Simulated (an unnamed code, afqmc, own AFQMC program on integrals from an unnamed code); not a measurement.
How long does CCSD(T) take for MoH2O2ClF2?

MoH2O2ClF2 has 8 atoms, and is taken here as neutral and with spin multiplicity 4, which need not be its ground state. A run at the CCSD(T)/def2-TZVPP level (250 basis functions) needed 38 s in the unnamed code, on one NVIDIA H100 GPU and 1 thread of an AMD EPYC 7R13 (Zen 3).

Neighbour distances: Mo–Cl 2.36 Å, Mo–F 1.85 to 1.88 Å, Mo–O 1.86 to 2.18 Å, O–H 0.97 Å. Single points, computed with the unnamed code. Settings: unrestricted; core potential. Each run used one NVIDIA H100 GPU and 1 thread of an AMD EPYC 7R13 (Zen 3).

Method   Basis                       Energy (hartree)  Correlation energy (hartree)  Wall time  Notes
PBE      def2-TZVP (213 functions)   −879.52826        –                             6.0 s
r²SCAN   def2-TZVP (213 functions)   −879.88717        –                             6.5 s
B3LYP    def2-TZVP (213 functions)   −880.05746        –                             6.0 s
PBE0     def2-TZVP (213 functions)   −879.50032        –                             7.0 s
ωB97M-V  def2-TZVP (213 functions)   −879.80138        –                             18 s
B2PLYP   def2-TZVP (213 functions)   −879.49750        –                             13 s       13 frozen orbitals
MP2      def2-QZVPP (439 functions)  −878.58691        −1.45638                      11 s       13 frozen orbitals
CCSD(T)  def2-TZVPP (250 functions)  −878.51434        −1.41815                      38 s       13 frozen orbitals

No ratio to PBE/def2-TZVP is drawn for the higher levels, because of different settings or searches for a lower state.

The geometry is the same as above. Single point, computed with afqmc (an in-house AFQMC program). Settings: def2-SVP (115 functions); unrestricted; 41 correlated electrons; integrals made beforehand; AFQMC/CISD (phaseless, with the CISD trial state; statistical error 0.80 millihartree) on one NVIDIA H100 GPU and 2 threads of an AMD EPYC 7R13 (Zen 3). Result: energy −877.53646 hartree.

The CCSD(T)/def2-TZVPP run was launched with:
    dft run in.yaml --threads 1 --pin off --events-out ev --progress --plain --max-ram 24576MiB --backend cuda --devices 0, --max-vram 18GiB

Times are wall-clock times, each measured once on a shared host, where other jobs can slow it. Other jobs may have used the GPU too. The unnamed code was a development build of December 2026, and later builds may differ in speed. Unless noted, its times include a search for a lower state from other starts. Results belong to these settings; their convergence is not shown here.
